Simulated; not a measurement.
# How long does PBE0 take for BaHO?

BaHO (SMILES [OH][Ba]) has 3 atoms, and is taken here as neutral and with spin multiplicity 2. A run at the PBE0-D4/def2-SVP level (49 basis functions) finished in 2.2 s, on 2 threads of an Arm Neoverse N1. Every run below took under a minute.

Neighbour distances: Ba–O 2.18 Å, O–H 0.95 Å. Single points, run with an electronic-structure code. Settings: unrestricted; core potential. Hardware for each run: 2 threads of an Arm Neoverse N1.

| Method | Basis | Energy (hartree) | Wall time | Notes |
| --- | --- | --- | --- | --- |
| LDA | def2-TZVPP | −100.77274 | 1.3 s |  |
| PBE-D4 | def2-TZVPP | −101.32801 | 3.1 s |  |
| r²SCAN-D4 | def2-TZVPP | −101.35651 | 6.2 s |  |
| B3LYP-D4 | def2-TZVPP | −101.40378 | 3.5 s |  |
| PBE0-D4 | def2-SVP (49 functions) | −101.17803 | 2.2 s |  |
| ωB97M-V | def2-TZVPP | −101.28411 | 17 s |  |
| B2PLYP | def2-TZVPP | −101.24851 | 7.3 s | 1 frozen orbital |

No ratio to PBE-D4/def2-TZVPP is drawn for the higher levels, because of different settings or searches for a lower state.

The PBE0-D4/def2-SVP run was launched with `dft run input.yaml --threads 2 --pin off --max-ram 5120MiB --backend cpu --events-out ev --progress --plain --runs-dir out`.

Times are wall-clock times, each measured once on a host shared with other jobs, which makes it rough. The program was a development build of December 2026, and later builds may differ in speed. Unless noted, its times include a search for a lower state from other starts. Results belong to these settings; their convergence is not shown here.
